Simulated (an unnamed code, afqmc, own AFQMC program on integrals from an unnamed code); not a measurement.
# CH3BrSSi: results and run times by method

CH3BrSSi has 7 atoms, and is taken here as neutral and with spin multiplicity 1. A run at the AFQMC/HF/def2-TZVP level (171 basis functions) finished in afqmc, on one NVIDIA H100 GPU and 2 threads of an AMD EPYC 7R13 (Zen 3), building on an earlier run.

Neighbour distances: Si–Br 2.28 Å, Si–S 2.13 Å, C–S 1.82 Å, C–H 1.10 Å. Single points, run with the unnamed code.

| Method | Basis | Energy (hartree) | Correlation energy (hartree) | Wall time | Hardware | Notes |
| --- | --- | --- | --- | --- | --- | --- |
| PBE | def2-TZVP (171 functions) | −3301.07779 | – | 6.5 s | 1 thread, AMD EPYC 7R13 (Zen 3) | unrestricted |
| r²SCAN | def2-TZVP (171 functions) | −3301.74000 | – | 17 s | 1 thread, AMD EPYC 7R13 (Zen 3) | unrestricted |
| HF | def2-TZVP (171 functions) | −3298.57221 | – | 7.0 s | 1 × NVIDIA H100 + 1 thread, AMD EPYC 7R13 (Zen 3) | unrestricted |
| B3LYP | def2-TZVP (171 functions) | −3301.90082 | – | 10 s | 1 thread, AMD EPYC 7R13 (Zen 3) | unrestricted |
| PBE0 | def2-TZVP (171 functions) | −3301.22769 | – | 11 s | 1 thread, AMD EPYC 7R13 (Zen 3) | unrestricted |
| ωB97M-V | def2-TZVP (171 functions) | −3301.62989 | – | 29 s | 1 thread, AMD EPYC 7R13 (Zen 3) | unrestricted |
| B2PLYP | def2-TZVP (171 functions) | −3301.12687 | – | 25 s | 1 thread, AMD EPYC 7R13 (Zen 3) | 25 frozen orbitals; unrestricted |
| CCSD(T) | def2-TZVPP (205 functions) | −3299.26745 | −0.69381 | 1.8 s | 1 × NVIDIA H100 + 1 thread, AMD EPYC 7R13 (Zen 3) | 25 frozen orbitals |
| CCSD(T) | def2-QZVPP (376 functions) | −3299.38919 | −0.74491 | 8.0 s | 1 × NVIDIA H100 + 1 thread, AMD EPYC 7R13 (Zen 3) | 25 frozen orbitals |

No ratio to PBE/def2-TZVP is drawn for the higher levels, because of different hardware or settings or searches for a lower state. A busy host probably lengthened the run of HF/def2-TZVP.

The geometry is the same as above. Single point, run with afqmc (an in-house AFQMC program). Settings: def2-TZVP (171 functions); 24 correlated electrons; integrals made beforehand; AFQMC/HF (phaseless, with the HF trial state; statistical error 1.45 millihartree) on one NVIDIA H100 GPU and 2 threads of an AMD EPYC 7R13 (Zen 3). Result: energy −3299.26276 hartree.

A busy host probably lengthened the run of AFQMC/HF.

Neighbour distances at the start: Si–Br 2.23 Å, Si–S 2.15 Å, C–S 1.74 Å, C–H 1.10 to 1.13 Å. Geometry optimisation, run with the unnamed code. Settings: def2-SVP (97 functions). PBE0 took 22 s on one NVIDIA H100 GPU and 1 thread of an AMD EPYC 7R13 (Zen 3). Result: energy −3300.63219 hartree, dipole 1.61 D.

The AFQMC/HF/def2-TZVP run was launched with `afqmc ham --method phaseless --trial hf --walkers 900 --populations 10 --least-time 40 --time-step 0.005 --steps-per-block 20 --equilibration-blocks 112 --max-blocks 4000 --target-error 0.0014999999999999998 --factor-cut 1e-05 --seed 7543 --taylor-order 6`.

Each time is the wall time of a single run on a shared host, where other jobs can slow it. Other jobs may have used the GPU too. The times of the unnamed code are those of a development build of December 2026. Unless noted, its times include a search for a lower state from other starts. Results belong to these settings; their convergence is not shown here.
